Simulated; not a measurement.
# What r²SCAN and CCSD(T) cost for BGeNH2

BGeNH2 (SMILES B[N+]#[Ge-]) has 5 atoms, and is taken here as neutral and with spin multiplicity 1. A run at the CCSD(T)/def2-TZVPP level (138 basis functions) finished in 17 s, on 2 threads of an Arm Neoverse V1. Every run below took under a minute.

Neighbour distances: Ge–N 1.68 Å, B–N 1.39 Å, B–H 1.20 Å. Single points, run with an electronic-structure code. Each run used 2 threads of an Arm Neoverse V1.

| Method | Basis | Energy (hartree) | Correlation energy (hartree) | HOMO–LUMO gap (eV) | Dipole (D) | Wall time | Notes |
| --- | --- | --- | --- | --- | --- | --- | --- |
| PBE0 | def2-TZVPD (146 functions) | −2157.47068 | – | 4.53 | 2.57 | 2.7 s | also forces |
| CCSD(T) | def2-TZVPP (138 functions) | −2156.26236 | −0.56802 | – | – | 17 s | 11 frozen orbitals |

No ratio is drawn from the two times, since the runs differ in settings.

Another geometry was used too. Neighbour distances: Ge–N 1.65 Å, B–N 1.39 Å, B–H 1.18 Å. Single point, computed with an electronic-structure code. Settings: def2-SVP (70 functions); no search from other starts. r²SCAN-D4 took 1.1 s on 2 threads of an Arm Neoverse V1. Result: energy −2157.42787 hartree.

The CCSD(T)/def2-TZVPP run was launched with `dft run input.yaml --threads 2 --pin off --max-ram 4350MiB --events-out events.jsonl --progress --plain --runs-dir runs`.

Times are wall-clock times, each measured once on a host shared with other jobs, which makes it rough. The program was a development build of December 2026, and later builds may differ in speed. Unless noted, its times include a search for a lower state from other starts. Results belong to these settings; their convergence is not shown here.
